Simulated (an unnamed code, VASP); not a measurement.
# Cs7CrSn8I24: results and run times by method

The system is a supercell of composition Cs7CrSn8I24 with a charge of −1 per cell. A run at the HSE06 level (40 atoms, 1×1×1 shifted k mesh) finished in 2.8 min in the unnamed code, on one NVIDIA GB200 GPU and 8 threads of an Arm Neoverse V2.

Cell: 40 atoms, edges of 12.314 Å, angles of 90°, 46.69 Å³ per atom. Single point with forces, populations and analysis of states, computed with the unnamed code. Settings: plane waves to 420 eV with PAW; a 1×1×1 shifted k mesh; no spin polarisation; symmetry off. HSE06 took 2.8 min on one NVIDIA GB200 GPU and 8 threads of an Arm Neoverse V2. Result: gap 1.18 eV, largest force 0.035 eV/Å.

The cell is the same as above. Single point with forces and stress, run with VASP 6.6.1. Settings: plane waves to 400 eV with PAW (Cr_pv, Cs_sv, I, Sn_d); a 1×1×1 shifted k mesh; no spin polarisation; symmetry off; PBEsol. Result: no gap, largest force 0.030 eV/Å.

The HSE06 run was launched with `dft run in.yaml --threads 8 --pin off --max-ram 118750MiB --runs-dir r --events-out ev --progress --plain --backend cuda --devices 0, --max-vram 170GiB`.

Each time is the wall time of a single run on a shared host, where other jobs can slow it. Other jobs may have used the GPU too. The unnamed code was a development build of December 2026, and later builds may differ in speed. Gaps lie between the cell's highest filled and lowest empty level on the k mesh. The 1×1×1 mesh is coarse, and a denser one would cost more. Results belong to these settings; their convergence is not shown here.
